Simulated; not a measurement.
The cost of calculations on AlSiH3S

AlSiH3S (SMILES [AlH]1[SiH2][S]1) has 6 atoms, and is taken here as neutral and with spin multiplicity 1. A run at the CCSD(T)/def2-TZVPP level (168 basis functions) needed 15 s, on 2 threads of an Arm Neoverse V1. Every run below took under a minute.

Neighbour distances include: Si–S 2.20 Å, Al–S 2.17 Å, Al–Si 2.32 Å, Si–H 1.49 Å. Single points, run with an electronic-structure code. Hardware for each run: 2 threads of an Arm Neoverse V1.

Method     Basis                       Energy (hartree)  Correlation energy (hartree)  HOMO–LUMO gap (eV)  Dipole (D)  Wall time  Notes
LDA        def2-TZVPP (168 functions)  −928.37261        –                             3.05                –           1.1 s
revPBE-D4  def2-TZVPP (168 functions)  −931.80315        –                             3.19                –           1.8 s
B97M-V     def2-TZVPP (168 functions)  −931.74628        –                             3.48                –           8.5 s
r²SCAN-D4  def2-TZVPP (168 functions)  −931.89434        –                             3.56                1.83        4.6 s      also forces
HSE06-D4   def2-TZVPP (168 functions)  −931.58203        –                             4.09                –           3.0 s
PBE0-D4    def2-TZVPP (168 functions)  −931.60237        –                             4.85                –           2.6 s
ωB97X-V    def2-TZVPP (168 functions)  −931.82387        –                             8.89                –           7.5 s
B2PLYP     def2-TZVPP (168 functions)  −931.60441        –                             –                   –           4.0 s      15 frozen orbitals
MP2        def2-QZVPP (300 functions)  −930.60751        −0.39680                      –                   –           11 s       15 frozen orbitals
RPA@PBE    def2-TZVPP (168 functions)  −930.81531        −0.67546                      –                   –           3.3 s      15 frozen orbitals
CCSD(T)    def2-TZVPP (168 functions)  −930.61099        −0.42682                      –                   –           15 s       15 frozen orbitals

At the same numerical settings on the same kind of machine, B2PLYP/def2-TZVPP took about 3.8 times as long as LDA/def2-TZVPP, RPA@PBE/def2-TZVPP about 3.2 times and CCSD(T)/def2-TZVPP about 14 times. No ratio to LDA/def2-TZVPP is drawn for r²SCAN-D4/def2-TZVPP or MP2/def2-QZVPP, since the runs differ in settings.

The CCSD(T)/def2-TZVPP run was launched with:
    dft run in.yaml --threads 2 --pin off --events-out ev --progress --plain --max-ram 4352MiB

Each time is the wall time of a single run on a shared host, where other jobs can slow it. The times of the program are those of a development build of December 2026. Unless noted, its times include a search for a lower state from other starts. Results belong to these settings; their convergence is not shown here.
